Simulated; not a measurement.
The cost of calculations on AlBNH2F2

AlBNH2F2 (SMILES B=[NH+][Al]([F])[F]) has 7 atoms, and is taken here with a charge of +1 and with spin multiplicity 1. A run at the MP2/def2-TZVPP level (194 basis functions) took 5.1 s, on 1 thread of an Arm Neoverse V2. Every run below took under a minute.

Neighbour distances include: Al–F 1.63 to 1.64 Å, Al–N 1.89 Å, B–N 1.31 Å, N–H 1.03 Å. Single points, computed with an electronic-structure code. Each one ran with 1 thread of an Arm Neoverse V2.

Method   Basis                       Energy (hartree)  Correlation energy (hartree)  HOMO–LUMO gap (eV)  Wall time  Notes
PBE0     def2-TZVPD (215 functions)  −522.54705        –                             8.53                12 s       also forces
MP2      def2-TZVPP (194 functions)  −522.01495        −0.84353                      –                   5.1 s      9 frozen orbitals
CCSD(T)  def2-SVP (84 functions)     −521.41874        −0.68751                      –                   6.3 s      9 frozen orbitals

No ratio to PBE0/def2-TZVPD is drawn for MP2/def2-TZVPP or CCSD(T)/def2-SVP, since the runs differ in settings.

Another geometry was used too. Neighbour distances include: Al–F 1.62 Å, Al–N 1.92 Å, B–N 1.29 Å, N–H 1.02 Å. Single point, run with an electronic-structure code. Settings: def2-SVP (84 functions); no search from other starts. r²SCAN-D4 took 2.4 s on 1 thread of an Arm Neoverse V2. Result: energy −522.36045 hartree, HOMO–LUMO gap 6.67 eV.

The MP2/def2-TZVPP run was launched with:
    dft run input.yaml --threads 1 --pin off --max-ram 2610MiB --events-out events.jsonl --progress --plain --runs-dir runs

Each time is the wall time of a single run on a host shared with other jobs, which makes it rough. The times of the program are those of a development build of December 2026. Unless noted, its times include a search for a lower state from other starts. The results hold for the settings shown, and need not be converged.
